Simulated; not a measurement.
# Ta2Ga: results and run times by method

The system is a crystal of composition Ta2Ga. A run at the r²SCAN level (3 atoms, 14×14×14 k mesh) needed 71 s, on 1 thread of an Intel Xeon at 2.5 GHz (Skylake/Cascade Lake).

Cell: 3 atoms, space group I4/mmm, edges of 5.024 Å, angles of 140°, 140° and 57.8°, 17.30 Å³ per atom. Single points with forces and stress, computed with an electronic-structure code. Settings: a 14×14×14 k mesh; no spin polarisation. Each run used 1 thread of an Intel Xeon at 2.5 GHz (Skylake/Cascade Lake).
- PBE (plane waves to 420 eV with PAW; also bands on a path, DOS, Bader charges, populations and fields on a grid): 3.2 min; no gap, pressure 0.0 GPa, largest force 0.000 eV/Å
- r²SCAN (plane waves to 500 eV with PAW): 71 s; no gap, pressure −3.3 GPa, largest force 0.010 eV/Å

No ratio is drawn from the two times, since the runs differ in settings.

The r²SCAN run was launched with `dft run input.yaml --threads 1 --pin off --max-ram 2560MiB --backend cpu --events-out ev --progress --plain --runs-dir out`.

Times are wall-clock times, each measured once on a shared host, where other jobs can slow it. The program was a development build of December 2026, and later builds may differ in speed. The results hold for the settings shown, and need not be converged.
